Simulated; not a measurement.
# Fe3O2: results and run times by method

Fe3O2 has 5 atoms, and is taken here as neutral and with spin multiplicity 1. A run at the PBE0-D4/def2-TZVP level (197 basis functions) took 32 s, on 4 threads of an Arm Neoverse V2, building on an earlier run. Every run below took under five minutes.

Neighbour distances: Fe–Fe 3.24 Å, Fe–O 1.63 to 1.65 Å. Single points, run with an electronic-structure code. Settings: no search from other starts. Hardware for each run: 4 threads of an Arm Neoverse V2.
- PBE-D4 (def2-TZVP, 197 functions; started from an earlier run; also forces): 23 s; energy −3940.70719 hartree, dipole 1.35 D
- r²SCAN-D4 (def2-TZVP, 197 functions; started from an earlier run): 59 s; energy −3941.30637 hartree, HOMO–LUMO gap 0.03 eV
- HF (STO-3G, 64 functions): 11 s; energy −3893.78527 hartree, HOMO–LUMO gap 2.95 eV
- BHLYP-D4 (def2-TZVP, 197 functions; started from an earlier run): 2.4 min; energy −3941.04764 hartree, HOMO–LUMO gap 1.15 eV
- PBE0-D4 (def2-TZVP, 197 functions; started from an earlier run): 32 s; energy −3940.46845 hartree, HOMO–LUMO gap 1.96 eV
- r²SCANh-D4 (def2-TZVP, 197 functions; started from an earlier run): 62 s; energy −3941.15917 hartree, HOMO–LUMO gap 1.12 eV

No ratio to PBE-D4/def2-TZVP is drawn for the higher levels, since the runs differ in settings.

The PBE0-D4/def2-TZVP run was launched with `dft run in.yaml --threads 4 --pin off --events-out ev --progress --plain --max-ram 4787MiB`.

Times are wall-clock times, each measured once on a host shared with other jobs, which makes it rough. The program was a development build of December 2026, and later builds may differ in speed. The results hold for the settings shown, and need not be converged.
